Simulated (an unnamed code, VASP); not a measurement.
# Ti2SnC: results and run times by method

The system is a crystal of composition Ti2SnC. A relaxation of cell and atoms at the r²SCAN level (8 atoms, 8×8×8 k mesh) finished in 5.0 min in the unnamed code, on 1 thread of an AMD EPYC 7R43 (Zen 3).

Starting cell: 8 atoms, space group P4/mmm, edges of 4.955 Å, angles of 90°, 15.21 Å³ per atom. Relaxation of cell and atoms, run with the unnamed code. Settings: plane waves to 500 eV with PAW; an 8×8×8 k mesh; no spin polarisation. r²SCAN took 5.0 min on 1 thread of an AMD EPYC 7R43 (Zen 3). Result: relaxed volume 16.31 Å³/atom, no gap.

Another cell: 4 atoms, space group P4/mmm, edges of 4.164, 4.164 and 4.075 Å, angles of 90°, 17.67 Å³ per atom. Single point with forces, stress and fields on a grid, run with VASP 6.6.1. Settings: plane waves to 600 eV with PAW (C, Sn_d, Ti_sv); a 12×12×12 k mesh; no spin polarisation; RPBE+U (U = 6 eV on Ti) with 1 MPI rank on an Intel Xeon. Result: no gap, pressure 9.3 GPa.

The r²SCAN run was launched with `dft run input.yaml --threads 1 --pin off --max-ram 2560MiB --backend cpu --events-out ev --progress --plain --runs-dir out`.

Times are wall-clock times, each measured once on a host shared with other jobs, which makes it rough. The times of the unnamed code are those of a development build of December 2026. Results belong to these settings; their convergence is not shown here.
